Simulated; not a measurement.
SiOBrF at 6 levels of theory: results, times and hardware

SiOBrF has 4 atoms, and is taken here as neutral and with spin multiplicity 1. A run at the CCSD(T)/def2-TZVPP level (152 basis functions) took 18 s, on 2 threads of an Arm Neoverse V2.

Neighbour distances: Si–Br 2.16 Å, Si–F 1.57 Å, Si–O 1.50 Å. Single points, run with an electronic-structure code. Settings: def2-TZVPP (152 functions). Hardware for each run: 2 threads of an Arm Neoverse V2.

Method     Energy (hartree)  Correlation energy (hartree)  HOMO–LUMO gap (eV)  Wall time  Notes
PBE-D4     −3038.22451       –                             –                   1.7 s
r²SCAN-D4  −3038.80911       –                             –                   4.2 s
B3LYP-D4   −3038.97254       –                             –                   2.9 s
PBE0-D4    −3038.32909       –                             6.98                2.6 s
ωB97M-V    −3038.72410       –                             –                   9.0 s
CCSD(T)    −3036.75312       −0.89926                      –                   18 s       16 frozen orbitals

On like hardware and at like settings, r²SCAN-D4 took about 2.4 times as long as PBE-D4, ωB97M-V about 5.3 times and CCSD(T) about 11 times.

The CCSD(T) run was launched with:
    dft run in.yaml --threads 2 --pin off --events-out ev --progress --plain --max-ram 4352MiB

Each time is the wall time of a single run on a host shared with other jobs, which makes it rough. The times of the program are those of a development build of December 2026. Unless noted, its times include a search for a lower state from other starts. The results hold for the settings shown, and need not be converged.
